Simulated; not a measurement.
# C2H6AlFSi: results and run times by method

C2H6AlFSi (SMILES [CH][C+]([SiH3])[AlH2-][F]) has 11 atoms, and is taken here as neutral and with spin multiplicity 1. A run at the r²SCAN-D4/def2-SVP level (108 basis functions) needed 2.3 s, on 2 threads of an Arm Neoverse V2. Every run below took under ten seconds.

Neighbour distances include: Al–F 1.65 Å, Si–C 1.88 Å, Al–C 2.36 Å, C–C 1.21 Å. Single points, computed with an electronic-structure code. Each run used 2 threads of an Arm Neoverse V2.

| Method | Basis | Energy (hartree) | Wall time | Notes |
| --- | --- | --- | --- | --- |
| r²SCAN-D4 | def2-SVP (108 functions) | −711.11686 | 2.3 s | no search from other starts |
| HF | STO-3G (39 functions) | −700.89770 | 0.20 s |  |

No ratio is drawn from the two times, since the runs differ in settings.

The r²SCAN-D4/def2-SVP run was launched with `dft run input.yaml --threads 2 --pin off --max-ram 4350MiB --events-out events.jsonl --progress --plain --runs-dir runs`.

Times are wall-clock times, each measured once on a shared host, where other jobs can slow it. The times of the program are those of a development build of December 2026. Unless noted, its times include a search for a lower state from other starts. Results belong to these settings; their convergence is not shown here.
